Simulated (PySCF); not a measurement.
# Timings for CH4BrCl: CAM-B3LYP and PBE0

CH4BrCl (SMILES CBr.Cl) has 7 atoms, and is taken here as neutral and with spin multiplicity 1. An NMR calculation at the PBE0/pcSseg-2 level (198 basis functions) finished in 33 s in PySCF, on 1 thread of an Arm Neoverse V1.

Neighbour distances: C–Br 1.94 Å, Cl–H 1.29 Å, C–H 1.09 Å. No bond of normal length joins CH3Br and HCl, which come within 2.46 Å. TDDFT calculation with polarisability, run with PySCF 2.14.0 (with in-house routines). Settings: def2-TZVPD (176 functions); density fitting. CAM-B3LYP (6 singlets and 2 triplets) took 36 s on 1 thread of an Arm Neoverse V1. Result: lowest singlet excitation 6.24 eV, HOMO–LUMO gap 10.01 eV.

The geometry is the same as above. NMR calculation with field gradients, computed with PySCF 2.14.0 (with in-house routines). Settings: pcSseg-2 (198 functions); density fitting. PBE0 took 33 s on 1 thread of an Arm Neoverse V1. Result: mean C shielding 162.6 ppm, mean H shielding 28.36 ppm, HOMO–LUMO gap 7.97 eV.

Each time is the wall time of a single run on a shared host, where other jobs can slow it. Results belong to these settings; their convergence is not shown here.
